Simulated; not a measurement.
# Timings for C2H10OSi3: r²SCAN, CCSD(T) and more

C2H10OSi3 (SMILES C=C[SiH2][SiH](O)[SiH3]) has 16 atoms, and is taken here as neutral and with spin multiplicity 1. A run at the CCSD(T)/def2-SVP level (146 basis functions) took 17 s, on 2 threads of an Intel Xeon Gold 6455B (Sapphire Rapids). Every run below took under a minute.

Neighbour distances include: Si–Si 2.36 Å, Si–O 1.70 Å, Si–C 1.89 Å, C–C 1.35 Å. Single points, computed with an electronic-structure code. Hardware for each run: 2 threads of an Intel Xeon Gold 6455B (Sapphire Rapids).

| Method | Basis | Energy (hartree) | Correlation energy (hartree) | Wall time | Notes |
| --- | --- | --- | --- | --- | --- |
| MP2 | def2-TZVPP (359 functions) | −1024.26820 | −0.94292 | 11 s | 18 frozen orbitals |
| CCSD(T) | def2-SVP (146 functions) | −1023.69484 | −0.86487 | 17 s | 18 frozen orbitals |

No ratio is drawn from the two times, since the runs differ in settings.

Another geometry was used too. Neighbour distances include: Si–Si 2.31 to 2.33 Å, Si–O 1.64 Å, Si–C 1.89 Å, C–C 1.32 Å. Single point, computed with an electronic-structure code. Settings: def2-SVP (146 functions); no search from other starts. r²SCAN-D4 took 1.6 s on 2 threads of an Intel Xeon Gold 6455B (Sapphire Rapids). Result: energy −1025.36658 hartree, HOMO–LUMO gap 4.83 eV.

The CCSD(T)/def2-SVP run was launched with `dft run input.yaml --threads 2 --pin off --max-ram 5220MiB --events-out events.jsonl --progress --plain --runs-dir runs`.

Times are wall-clock times, each measured once on a host shared with other jobs, which makes it rough. The program was a development build of December 2026, and later builds may differ in speed. Unless noted, its times include a search for a lower state from other starts. Results belong to these settings; their convergence is not shown here.
